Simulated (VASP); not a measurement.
# How long does r²SCAN take for Rb?

The system is a crystal of composition Rb. A relaxation of cell and atoms at the r²SCAN level (1 atom, 15×15×12 k mesh) finished in 27 min in VASP, with 1 MPI rank on an Intel Xeon.

Starting cell: 1 atom, space group P6/mmm, edges of 4.840, 4.840 and 4.522 Å, angles of 90°, 90° and 120°, 91.74 Å³ per atom. Relaxations of cell and atoms, computed with VASP 6.6.1. Settings: a 15×15×12 k mesh; no spin polarisation. Each run used 1 MPI rank on an Intel Xeon.

| Method | Basis | Relaxed volume (Å³/atom) | Gap (eV) | Wall time |
| --- | --- | --- | --- | --- |
| PBEsol | PAW (Rb_sv), 500 eV | 90.09 | none | 2.0 min |
| r²SCAN | PAW (Rb_sv), 600 eV | 96.91 | none | 27 min |

No ratio is drawn from the two times, since the runs differ in settings. The time of r²SCAN includes a first step with PBE, which took 48 s.

Each step of the r²SCAN run was launched with `mpirun -np 1 vasp_std > vasp.out`.

Each time is the wall time of a single run on a host shared with other jobs, which makes it rough. The results hold for the settings shown, and need not be converged.
